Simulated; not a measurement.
# What PBE and HSE06 cost for In13Ga3As16

The system is a periodic cell of composition In13Ga3As16. A run at the HSE06 level (64 atoms, 1×1×1 k mesh) took 50 s, on one NVIDIA GB300 GPU and 32 threads of an Arm Neoverse V2. Every run below took under a minute.

Cell: 64 atoms, space group P1, edges of 12.012 Å, angles of 90°, 27.08 Å³ per atom. Single points with forces, populations and analysis of states, run with an electronic-structure code. Settings: a 1×1×1 k mesh; no spin polarisation. Each run used one NVIDIA GB300 GPU and 32 threads of an Arm Neoverse V2.
- PBE (plane waves to 420 eV with PAW): 4.1 s; no gap, largest force 0.084 eV/Å
- r²SCAN (plane waves to 500 eV with PAW): 5.2 s; gap 0.21 eV, largest force 0.069 eV/Å
- HSE06 (plane waves to 420 eV with PAW): 50 s; gap 0.57 eV, largest force 0.095 eV/Å

No ratio to PBE is drawn for r²SCAN or HSE06, because of different settings or a GPU on a shared host. HSE06 gives a gap of 0.57 eV where PBE gives none.

The HSE06 run was launched with `dft run in.yaml --threads 32 --pin off --max-ram 171000MiB --runs-dir r --events-out ev --progress --plain --backend cuda --devices 0,`.

Each time is the wall time of a single run on a host shared with other jobs, which makes it rough. Other jobs may have used the GPU too. The times of the program are those of a development build of December 2026. Gaps are read on the k mesh, which can miss the band edges. The 1×1×1 mesh is coarse, and a denser one would cost more. Results belong to these settings; their convergence is not shown here.
